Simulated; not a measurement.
# CHBBrCl at 2 levels of theory: results, times and hardware

CHBBrCl (SMILES Cl[C+]=[BH-]Br) has 5 atoms, and is taken here as neutral and with spin multiplicity 1. A run at the r²SCAN-D4/def2-SVP level (83 basis functions) needed 2.5 s, on 1 thread of an Arm Neoverse V1. Every run below took under ten seconds.

Neighbour distances: B–Br 1.96 Å, C–Cl 1.61 Å, B–C 1.39 Å, B–H 1.16 Å. Single points, computed with an electronic-structure code. Each run used 1 thread of an Arm Neoverse V1.
- r²SCAN-D4 (def2-SVP, 83 functions; no search from other starts): 2.5 s; energy −3097.24507 hartree
- HF (STO-3G, 38 functions): 0.26 s; energy −3061.49045 hartree

No ratio is drawn from the two times, since the runs differ in settings.

The r²SCAN-D4/def2-SVP run was launched with `dft run input.yaml --threads 1 --pin off --max-ram 2610MiB --events-out events.jsonl --progress --plain --runs-dir runs`.

Times are wall-clock times, each measured once on a shared host, where other jobs can slow it. The times of the program are those of a development build of December 2026. Unless noted, its times include a search for a lower state from other starts. Results belong to these settings; their convergence is not shown here.
